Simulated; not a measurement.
# What r²SCAN and HSE06 cost for YB62N64

The system is a supercell of composition YB62N64 with a charge of −3 per cell. A run at the HSE06 level (127 atoms, 1×1×1 shifted k mesh) needed 27 s, on one NVIDIA H100 GPU and 4 threads of an AMD EPYC 7R13 (Zen 3). Every run below took under a minute.

Cell: 127 atoms, edges of 9.953, 9.953 and 12.991 Å, angles of 90°, 90° and 120°, 8.78 Å³ per atom. Single points with forces, run with an electronic-structure code. Settings: a 1×1×1 shifted k mesh; no spin polarisation. Each one ran with one NVIDIA H100 GPU and 4 threads of an AMD EPYC 7R13 (Zen 3).
- r²SCAN (plane waves to 500 eV with PAW (an earlier set)): 5.3 s; gap 0.12 eV, largest force 0.292 eV/Å
- HSE06 (plane waves to 420 eV with PAW (an earlier set)): 27 s; gap 0.43 eV, largest force 1.111 eV/Å

No ratio is drawn from the two times, since the runs differ in settings. At one k point in this cell, the results of HSE06 may be off.

Each time is the wall time of a single run on a shared host, where other jobs can slow it. Other jobs may have used the GPU too. The times of the program are those of a development build of December 2026. Gaps lie between the cell's highest filled and lowest empty level on the k mesh. The 1×1×1 mesh is coarse, and a denser one would cost more. Results belong to these settings; their convergence is not shown here.
